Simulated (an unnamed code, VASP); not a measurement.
# The cost of calculations on In6GeO

The system is a crystal of composition In6GeO. A run at the r²SCAN level (8 atoms, 6×6×6 k mesh) needed 2.9 min in the unnamed code, on 1 thread of an Arm Neoverse V2.

Starting cell: 8 atoms, space group C2, edges of 6.248, 6.248 and 5.358 Å, angles of 95.9°, 95.9° and 108.9°, 24.35 Å³ per atom. Relaxation of cell and atoms, computed with VASP 6.6.1. Settings: plane waves to 600 eV with PAW (Ge_d, In_d, O); a 6×6×6 k mesh; no spin polarisation; PBE. Result: relaxed volume 24.30 Å³/atom, no gap.

Another cell: 8 atoms, space group C2, edges of 6.248, 6.248 and 5.356 Å, angles of 95.9°, 95.9° and 109°, 24.32 Å³ per atom. Single point with forces and stress, computed with the unnamed code. Settings: plane waves to 500 eV with PAW; a 6×6×6 k mesh; no spin polarisation. r²SCAN took 2.9 min on 1 thread of an Arm Neoverse V2. Result: no gap, pressure −2.1 GPa, largest force 0.169 eV/Å.

The r²SCAN run was launched with `dft run input.yaml --threads 1 --pin off --max-ram 2560MiB --backend cpu --events-out ev --progress --plain --runs-dir out`.

Times are wall-clock times, each measured once on a host shared with other jobs, which makes it rough. The unnamed code was a development build of December 2026, and later builds may differ in speed. The results hold for the settings shown, and need not be converged.
